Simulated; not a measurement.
# AuF2 at 10 levels of theory: results, times and hardware

AuF2 has 3 atoms, and is taken here with a charge of −1 and with spin multiplicity 5, which need not be its ground state. A run at the CCSD(T)/def2-TZVPPD level (139 basis functions) took 2.9 min, on 4 threads of an Arm Neoverse V2, building on an earlier run. Every run below took under five minutes.

Neighbour distances: Au–F 2.19 Å. Single points, computed with an electronic-structure code. Settings: unrestricted; no search from other starts; core potential; started from an earlier run. Each run used 4 threads of an Arm Neoverse V2.

| Method | Basis | Energy (hartree) | Correlation energy (hartree) | Wall time | Notes |
| --- | --- | --- | --- | --- | --- |
| PBE-D4 | def2-TZVPD (123 functions) | −335.15437 | – | 4.5 s |  |
| revPBE-D4 | def2-TZVPD (123 functions) | −335.32162 | – | 4.5 s |  |
| B97M-V | def2-TZVPD (123 functions) | −335.18542 | – | 82 s |  |
| r²SCAN-D4 | def2-TZVPD (123 functions) | −335.26370 | – | 11 s |  |
| B3LYP-D4 | def2-TZVPD (123 functions) | −335.32679 | – | 10 s |  |
| r²SCAN0-D4 | def2-TZVPD (123 functions) | −335.14533 | – | 23 s |  |
| ωB97X-V | def2-TZVPD (123 functions) | −335.13721 | – | 52 s |  |
| MP2 | def2-TZVPD (123 functions) | −334.38103 | −0.90338 | 3.5 s | 2 frozen orbitals |
| RPA@PBE | def2-TZVPD (123 functions) | −334.79962 | −1.42443 | 13 s | 2 frozen orbitals |
| CCSD(T) | def2-TZVPPD (139 functions) | −334.57262 | −1.09097 | 2.9 min | 2 frozen orbitals |

No ratio to PBE-D4/def2-TZVPD is drawn for the higher levels, because of different settings or a start from an earlier run. The highest filled level lies above zero in at least one run, where the extra charge is then held only by the finite basis. The T1 diagnostic reaches 0.047, so coupled cluster is less dependable here than usual.

The CCSD(T)/def2-TZVPPD run was launched with `dft run in.yaml --threads 4 --pin off --events-out ev --progress --plain --max-ram 3916MiB`.

Each time is the wall time of a single run on a shared host, where other jobs can slow it. The times of the program are those of a development build of December 2026. Results belong to these settings; their convergence is not shown here.
